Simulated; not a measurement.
# What PBE and PBE0 cost for PbF3

PbF3 has 4 atoms, and is taken here as neutral and with spin multiplicity 2. A run at the PBE0-D4/def2-TZVPD level (176 basis functions) needed 3.5 s, on 4 threads of an Arm Neoverse V1, building on an earlier run. Every run below took under ten seconds.

Neighbour distances: Pb–F 2.12 Å. Single points, run with an electronic-structure code. Settings: def2-TZVPD (176 functions); unrestricted; no search from other starts; core potential; started from an earlier run. Each one ran with 4 threads of an Arm Neoverse V1.
- PBE-D4: 2.2 s; energy −492.32440 hartree
- r²SCAN-D4: 4.3 s; energy −492.52879 hartree
- PBE0-D4: 3.5 s; energy −492.26058 hartree

No ratio to PBE-D4 is drawn for r²SCAN-D4 or PBE0-D4, because of a start from an earlier run.

The PBE0-D4 run was launched with `dft run in.yaml --threads 4 --pin off --events-out ev --progress --plain --max-ram 3916MiB`.

Each time is the wall time of a single run on a host shared with other jobs, which makes it rough. The program was a development build of December 2026, and later builds may differ in speed. Results belong to these settings; their convergence is not shown here.
